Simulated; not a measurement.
How long does full CI take for NaLi?

NaLi has 2 atoms, and is taken here as neutral and with spin multiplicity 3, which need not be its ground state. A run at the full CI/aug-cc-pVTZ level (96 basis functions) needed 12 s, on 1 thread of an Intel Xeon at 2.8 GHz. Every run below took under a minute.

Neighbour distances: Na–Li 3.32 Å. Single points, run with an electronic-structure code. Hardware for each run: 1 thread of an Intel Xeon at 2.8 GHz.

Method          Basis                       Energy (hartree)  Correlation energy (hartree)  Wall time  Notes
PBE             aug-cc-pVTZ (96 functions)  −169.62707        –                             10 s       unrestricted
B97M-V          aug-cc-pVTZ (96 functions)  −169.74865        –                             34 s       unrestricted
r²SCAN          aug-cc-pVTZ (96 functions)  −169.73053        –                             18 s       unrestricted
HF              aug-cc-pVTZ (96 functions)  −169.28305        –                             2.0 s      unrestricted
B3LYP           aug-cc-pVTZ (96 functions)  −169.78577        –                             13 s       unrestricted
HSE06           aug-cc-pVTZ (96 functions)  −169.64043        –                             11 s       unrestricted
PBE0            aug-cc-pVTZ (96 functions)  −169.64616        –                             8.0 s      unrestricted
B2PLYP          aug-cc-pVTZ (96 functions)  −169.62760        –                             11 s       6 frozen orbitals; unrestricted
MP2             def2-TZVP (46 functions)    −169.47444        −0.19819                      0.85 s     no frozen orbitals; unrestricted
RPA@PBE         aug-cc-pVTZ (96 functions)  −169.32207        −0.04542                      15 s       6 frozen orbitals; unrestricted
SC-NEVPT2(2,8)  6-31++G** (42 functions)    −169.26855        –                             2.5 s      frozen core; restricted open-shell
CCSD(T)         aug-cc-pVTZ (96 functions)  −169.28716        −0.00410                      9.5 s      6 frozen orbitals; unrestricted
CCSDT           cc-pVDZ (32 functions)      −169.28144        −0.00382                      1.7 s      6 frozen orbitals; restricted open-shell
full CI         aug-cc-pVTZ (96 functions)  −169.28710        –                             12 s       6 frozen orbitals; restricted open-shell

No ratio to PBE/aug-cc-pVTZ is drawn for the higher levels, because of different settings or searches for a lower state.

The full CI/aug-cc-pVTZ run was launched with:
    dft run in.yaml --threads 1 --pin off --events-out ev --progress --plain --max-ram 2393MiB

Times are wall-clock times, each measured once on a host shared with other jobs, which makes it rough. The times of the program are those of a development build of December 2026. Unless noted, its times include a search for a lower state from other starts. The results hold for the settings shown, and need not be converged.
